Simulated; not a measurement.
C2H6O4 at 4 levels of theory: results, times and hardware

C2H6O4 (SMILES OCC(O)(O)O) has 12 atoms, and is taken here as neutral and with spin multiplicity 1. A run at the CCSD(T)/def2-SVP level (114 basis functions) took 29 s, on 2 threads of an Intel Xeon at 2.5 GHz (Skylake/Cascade Lake).

Neighbour distances: C–O 1.38 to 1.40 Å, C–C 1.52 Å, O–H 0.96 to 0.97 Å, C–H 1.10 Å. Single points, run with an electronic-structure code. Each run used 2 threads of an Intel Xeon at 2.5 GHz (Skylake/Cascade Lake).

Method   Basis                       Energy (hartree)  Correlation energy (hartree)  HOMO–LUMO gap (eV)  Dipole (D)  Wall time  Notes
PBE0     def2-SVPD (180 functions)   −380.07184        –                             8.43                0.49        12 s       also forces
MP2      def2-TZVPP (270 functions)  −380.15038        −1.29780                      –                   –           16 s       6 frozen orbitals
CCSD(T)  def2-SVP (114 functions)    −379.47769        −1.08365                      –                   –           29 s       6 frozen orbitals

No ratio to PBE0/def2-SVPD is drawn for MP2/def2-TZVPP or CCSD(T)/def2-SVP, since the runs differ in settings.

Another geometry was used too. Neighbour distances: C–O 1.38 to 1.40 Å, C–C 1.54 Å, O–H 0.97 Å, C–H 1.09 Å. Single point, computed with an electronic-structure code. Settings: def2-SVP (114 functions); no search from other starts. r²SCAN-D4 took 3.3 s on 2 threads of an Intel Xeon at 2.5 GHz (Skylake/Cascade Lake). Result: energy −380.23992 hartree.

The CCSD(T)/def2-SVP run was launched with:
    dft run input.yaml --threads 2 --pin off --max-ram 4350MiB --events-out events.jsonl --progress --plain --runs-dir runs

Each time is the wall time of a single run on a shared host, where other jobs can slow it. The program was a development build of December 2026, and later builds may differ in speed. Unless noted, its times include a search for a lower state from other starts. Results belong to these settings; their convergence is not shown here.
